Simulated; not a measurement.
# Timings for Cs7InPb8Br24: PBEsol and HSE06

The system is a supercell of composition Cs7InPb8Br24 with a charge of +1 per cell. A run at the HSE06 level (40 atoms, 1×1×1 shifted k mesh) took 26 s, on one NVIDIA GB200 GPU and 8 threads of an Arm Neoverse V2. Every run below took under a minute.

Cell: 40 atoms, edges of 11.763 Å, angles of 90°, 40.69 Å³ per atom. Single point with forces, populations and analysis of states, computed with an electronic-structure code. Settings: plane waves to 420 eV with PAW; a 1×1×1 shifted k mesh; spin-polarised; symmetry off. HSE06 took 26 s on one NVIDIA GB200 GPU and 8 threads of an Arm Neoverse V2. Result: largest force 0.044 eV/Å.

At one k point in this cell, the results of HSE06 may be off.

Starting cell: 40 atoms, edges of 11.763 Å, angles of 90°, 40.69 Å³ per atom. Its atoms' positions may differ from those above. Relaxation of the atoms, run with an electronic-structure code. Further output: populations. Settings: plane waves to 420 eV with PAW; a 1×1×1 shifted k mesh; spin-polarised; symmetry off. PBEsol took 23 s on one NVIDIA GB200 GPU and 8 threads of an Arm Neoverse V2. Result: gap 0.28 eV, net moment 1.00 μB.

The HSE06 run was launched with `dft run in.yaml --threads 8 --pin off --max-ram 118750MiB --runs-dir r --events-out ev --progress --plain --backend cuda --devices 0, --max-vram 170GiB`.

Times are wall-clock times, each measured once on a shared host, where other jobs can slow it. Other jobs may have used the GPU too. The times of the program are those of a development build of December 2026. With spin, its times can include a search for a lower state. Gaps lie between the cell's highest filled and lowest empty level on the k mesh. Some runs may not have reached the lowest state. Results belong to these settings; their convergence is not shown here.
